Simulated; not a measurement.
# Timings for Si2NHCl: HF and r²SCAN

Si2NHCl (SMILES Cl[SiH]1N=[Si-]1) has 5 atoms, and is taken here with a charge of −1 and with spin multiplicity 1. A run at the r²SCAN-D4/def2-SVPD level (103 basis functions) finished in 5.7 s, on 1 thread of an Arm Neoverse N1. Every run below took under ten seconds.

Neighbour distances: Si–Cl 2.56 Å, Si–Si 2.23 Å, Si–N 1.72 to 1.75 Å, Si–H 1.47 Å. Single points, computed with an electronic-structure code. Hardware for each run: 1 thread of an Arm Neoverse N1.

| Method | Basis | Energy (hartree) | HOMO–LUMO gap (eV) | Wall time | Notes |
| --- | --- | --- | --- | --- | --- |
| r²SCAN-D4 | def2-SVPD (103 functions) | −1094.12534 | 2.23 | 5.7 s | no search from other starts |
| HF | STO-3G (33 functions) | −1079.93494 | – | 0.32 s |  |

No ratio is drawn from the two times, since the runs differ in settings.

The r²SCAN-D4/def2-SVPD run was launched with `dft run input.yaml --threads 1 --pin off --max-ram 2610MiB --events-out events.jsonl --progress --plain --runs-dir runs`.

Each time is the wall time of a single run on a shared host, where other jobs can slow it. The program was a development build of December 2026, and later builds may differ in speed. Unless noted, its times include a search for a lower state from other starts. The results hold for the settings shown, and need not be converged.
